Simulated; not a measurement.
# What HF and r²SCAN cost for C4H5

C4H5 (SMILES C1[C-]2CC12) has 9 atoms, and is taken here with a charge of −1 and with spin multiplicity 1. A run at the r²SCAN-D4/def2-SVPD level (120 basis functions) finished in 3.6 s, on 2 threads of an Intel Xeon at 2.5 GHz (Skylake/Cascade Lake). Every run below took under ten seconds.

Neighbour distances: C–C 1.48 to 1.55 Å, C–H 1.09 to 1.11 Å. Single points, run with an electronic-structure code. Each run used 2 threads of an Intel Xeon at 2.5 GHz (Skylake/Cascade Lake).
- r²SCAN-D4 (def2-SVPD, 120 functions; no search from other starts): 3.6 s; energy −155.09398 hartree
- HF (STO-3G, 25 functions): 0.48 s; energy −152.20024 hartree

No ratio is drawn from the two times, since the runs differ in settings.

The r²SCAN-D4/def2-SVPD run was launched with `dft run input.yaml --threads 2 --pin off --max-ram 4350MiB --events-out events.jsonl --progress --plain --runs-dir runs`.

Times are wall-clock times, each measured once on a host shared with other jobs, which makes it rough. The times of the program are those of a development build of December 2026. Unless noted, its times include a search for a lower state from other starts. The results hold for the settings shown, and need not be converged.
